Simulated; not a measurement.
# C2H8As2 at 2 levels of theory: results, times and hardware

C2H8As2 has 12 atoms, and is taken here as neutral and with spin multiplicity 1. A run at the r²SCAN-D4/def2-SVP level (132 basis functions) needed 9.7 s, on 2 threads of an AMD EPYC (Zen 3).

Neighbour distances include: As–As 2.22 Å, C–As 2.01 Å, C–C 1.52 Å, As–H 1.51 Å. No bond of normal length joins C2H6As2, H and H, which come within 0.80 Å. Single points, run with an electronic-structure code. Hardware for each run: 2 threads of an AMD EPYC (Zen 3).
- r²SCAN-D4 (def2-SVP, 132 functions; no search from other starts): 9.7 s; energy −4552.06727 hartree
- HF (STO-3G, 54 functions): 2.4 s; energy −4497.97136 hartree

No ratio is drawn from the two times, since the runs differ in settings.

The r²SCAN-D4/def2-SVP run was launched with `dft run input.yaml --threads 2 --pin off --max-ram 4350MiB --events-out events.jsonl --progress --plain --runs-dir runs`.

Times are wall-clock times, each measured once on a shared host, where other jobs can slow it. The program was a development build of December 2026, and later builds may differ in speed. Unless noted, its times include a search for a lower state from other starts. The results hold for the settings shown, and need not be converged.
